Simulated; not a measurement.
# Timings for BI3: PBE and r²SCAN

The system is a crystal of composition BI3. A relaxation of cell and atoms at the r²SCAN+rVV10 level (8 atoms, 6×6×8 k mesh) took 4.6 min, on 4 threads of an Arm Neoverse V1. Every run below took under five minutes.

Starting cell: 8 atoms, space group P6_3/mmc, edges of 10.326, 10.326 and 3.192 Å, angles of 90°, 90° and 120°, 36.84 Å³ per atom. Relaxation of cell and atoms, computed with an electronic-structure code. Settings: plane waves to 500 eV with PAW; a 6×6×8 k mesh; no spin polarisation. r²SCAN+rVV10 took 4.6 min on 4 threads of an Arm Neoverse V1. Result: relaxed volume 38.52 Å³/atom, no gap.

Starting cell: 8 atoms, space group P6_3/mmc, edges of 7.365, 7.365 and 5.855 Å, angles of 90°, 90° and 120°, 34.38 Å³ per atom. Relaxation of cell and atoms, computed with an electronic-structure code. Settings: plane waves to 420 eV with PAW; a 2×2×2 k mesh; no spin polarisation. PBE took 50 s on 1 thread of an Arm Neoverse V2. Result: relaxed volume 31.53 Å³/atom, no gap.

The r²SCAN+rVV10 run was launched with `dft run input.yaml --threads 4 --pin off --max-ram 4608MiB --backend cpu --events-out ev --progress --plain --runs-dir out`.

Each time is the wall time of a single run on a host shared with other jobs, which makes it rough. The times of the program are those of a development build of December 2026. The 2×2×2 mesh is coarse, and a denser one would cost more. The results hold for the settings shown, and need not be converged.
